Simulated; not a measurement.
# What PBE and CCSD(T) cost for CH7AsBNSi

CH7AsBNSi (SMILES NB1[SiH2]C1[AsH2]) has 12 atoms, and is taken here as neutral and with spin multiplicity 1. A run at the CCSD(T)/def2-TZVPP level (281 basis functions) needed 80 s, on 4 threads of an Intel Xeon 6975P-C (Granite Rapids). Every run below took under five minutes.

Neighbour distances include: C–As 1.97 Å, Si–C 1.89 Å, B–Si 1.94 Å, B–N 1.38 Å. Single points, computed with an electronic-structure code. Each one ran with 4 threads of an Intel Xeon 6975P-C (Granite Rapids).

| Method | Basis | Energy (hartree) | Correlation energy (hartree) | HOMO–LUMO gap (eV) | Dipole (D) | Wall time | Notes |
| --- | --- | --- | --- | --- | --- | --- | --- |
| PBE-D4 | def2-TZVPP (281 functions) | −2646.68961 | – | 3.70 | 2.23 | 2.0 s | also forces |
| r²SCAN-D4 | def2-TZVPP (281 functions) | −2647.22569 | – | 4.11 | 2.19 | 3.4 s | also forces |
| PBE0-D4 | def2-TZVPP (281 functions) | −2646.79767 | – | 5.62 | – | 2.5 s |  |
| ωB97M-V | def2-TZVPP (281 functions) | −2647.12119 | – | 9.62 | 2.13 | 8.5 s | also forces |
| ωB97X-V | def2-TZVPP (281 functions) | −2647.04280 | – | 9.96 | – | 6.0 s |  |
| B2PLYP | def2-TZVPP (281 functions) | −2646.72433 | – | – | – | 5.0 s | 17 frozen orbitals |
| MP2 | def2-QZVPP (540 functions) | −2645.50245 | −1.19985 | – | – | 23 s | 17 frozen orbitals |
| CCSD(T) | def2-TZVPP (281 functions) | −2645.20332 | −0.96025 | – | – | 80 s | 17 frozen orbitals |

With matching settings and hardware, r²SCAN-D4/def2-TZVPP took about 1.7 times as long as PBE-D4/def2-TZVPP, and ωB97M-V/def2-TZVPP about 4.3 times. No ratio to PBE-D4/def2-TZVPP is drawn for the other higher levels, since the runs differ in settings.

The CCSD(T)/def2-TZVPP run was launched with `dft run in.yaml --threads 4 --pin off --events-out ev --progress --plain --max-ram 10444MiB`.

Times are wall-clock times, each measured once on a shared host, where other jobs can slow it. The program was a development build of December 2026, and later builds may differ in speed. Unless noted, its times include a search for a lower state from other starts. Results belong to these settings; their convergence is not shown here.
